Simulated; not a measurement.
# NbSbO3: results and run times by method

The system is a crystal of composition NbSbO3. A run at the r²SCAN level (10 atoms, 4×10×6 k mesh) finished in 39 s, on 1 thread of an Intel Xeon 6975P-C (Granite Rapids).

Starting cell: 10 atoms, space group Pm, edges of 7.548, 3.140 and 7.728 Å, angles of 90°, 105.3° and 90°, 17.66 Å³ per atom. Relaxation of cell and atoms, computed with an electronic-structure code. Further output: fields on a grid. Settings: plane waves to 420 eV with PAW; a 4×10×4 k mesh; no spin polarisation. PBE took 2.8 min on 3 threads of an Intel Xeon 6975P-C (Granite Rapids). Result: relaxed volume 17.66 Å³/atom, no gap.

Another cell: 10 atoms, space group Pmma, edges of 7.374, 3.063 and 6.845 Å, angles of 90°, 15.46 Å³ per atom. Single point with forces and stress, computed with an electronic-structure code. Settings: plane waves to 500 eV with PAW; a 4×10×6 k mesh; no spin polarisation. r²SCAN took 39 s on 1 thread of an Intel Xeon 6975P-C (Granite Rapids). Result: no gap, pressure −3.5 GPa, largest force 0.397 eV/Å.

The r²SCAN run was launched with `dft run input.yaml --threads 1 --pin off --max-ram 2560MiB --backend cpu --events-out ev --progress --plain --runs-dir out`.

Times are wall-clock times, each measured once on a host shared with other jobs, which makes it rough. The times of the program are those of a development build of December 2026. Results belong to these settings; their convergence is not shown here.
